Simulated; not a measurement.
# C3H6LiO: results and run times by method

C3H6LiO (SMILES CC(C)=O.[Li+]) has 11 atoms, and is taken here with a charge of +1 and with spin multiplicity 1. A run at the CCSD(T)/def2-TZVPPD level (275 basis functions) finished in 1.9 min, on 4 threads of an Intel Xeon Platinum 8488C (Sapphire Rapids). Every run below took under five minutes.

Neighbour distances: C–O 1.23 Å, C–C 1.48 Å, C–H 1.09 to 1.10 Å. No bond of normal length joins Li and C3H6O, which come within 2.60 Å. Single points, computed with an electronic-structure code. Settings: def2-TZVPPD (275 functions). Each run used 4 threads of an Intel Xeon Platinum 8488C (Sapphire Rapids).
- PBE-D4: 2.3 s; energy −200.29964 hartree
- r²SCAN-D4: 3.8 s; energy −200.44960 hartree
- B3LYP-D4: 2.6 s; energy −200.58465 hartree
- PBE0-D4: 2.6 s; energy −200.31951 hartree, HOMO–LUMO gap 6.05 eV
- ωB97M-V: 8.0 s; energy −200.46706 hartree
- CCSD(T) (4 frozen orbitals): 1.9 min; energy −200.15969 hartree, correlation energy −0.83533 hartree

With matching settings and hardware, r²SCAN-D4 took about 1.7 times as long as PBE-D4, ωB97M-V about 3.5 times and CCSD(T) about 52 times.

The CCSD(T) run was launched with `dft run in.yaml --threads 4 --pin off --events-out ev --progress --plain --max-ram 9574MiB`.

Times are wall-clock times, each measured once on a shared host, where other jobs can slow it. The times of the program are those of a development build of December 2026. Unless noted, its times include a search for a lower state from other starts. Results belong to these settings; their convergence is not shown here.
